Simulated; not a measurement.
# The cost of calculations on CrCl

CrCl has 2 atoms, and is taken here as neutral and with spin multiplicity 4, which need not be its ground state. A run at the RPA@PBE/def2-SVP level (49 basis functions) finished in 50 s, on 1 thread of an Arm Neoverse V2. Every run below took under a minute.

Neighbour distances: Cr–Cl 2.20 Å. Single points, run with an electronic-structure code. Settings: def2-SVP (49 functions); unrestricted. Each run used 1 thread of an Arm Neoverse V2.

| Method | Energy (hartree) | Correlation energy (hartree) | Wall time | Notes |
| --- | --- | --- | --- | --- |
| PBE | −1503.93389 | – | 31 s |  |
| r²SCAN | −1504.30917 | – | 45 s |  |
| HF | −1502.57113 | – | 4.4 s |  |
| B3LYP | −1504.40012 | – | 9.0 s |  |
| PBE0 | −1503.99931 | – | 5.5 s |  |
| ωB97M-V | −1504.27891 | – | 32 s |  |
| PBE-QIDH | −1503.64895 | – | 9.5 s | 14 frozen orbitals |
| RPA@PBE | −1502.88401 | −0.39602 | 50 s | 14 frozen orbitals |

No ratio to PBE is drawn for the higher levels, because of searches for a lower state. ⟨S²⟩ of the unrestricted determinant reaches 4.76, against 3.75 for a pure spin state.

The RPA@PBE run was launched with `dft run in.yaml --threads 1 --pin off --events-out ev --progress --plain --max-ram 2393MiB`.

Times are wall-clock times, each measured once on a shared host, where other jobs can slow it. The program was a development build of December 2026, and later builds may differ in speed. Unless noted, its times include a search for a lower state from other starts. The results hold for the settings shown, and need not be converged.
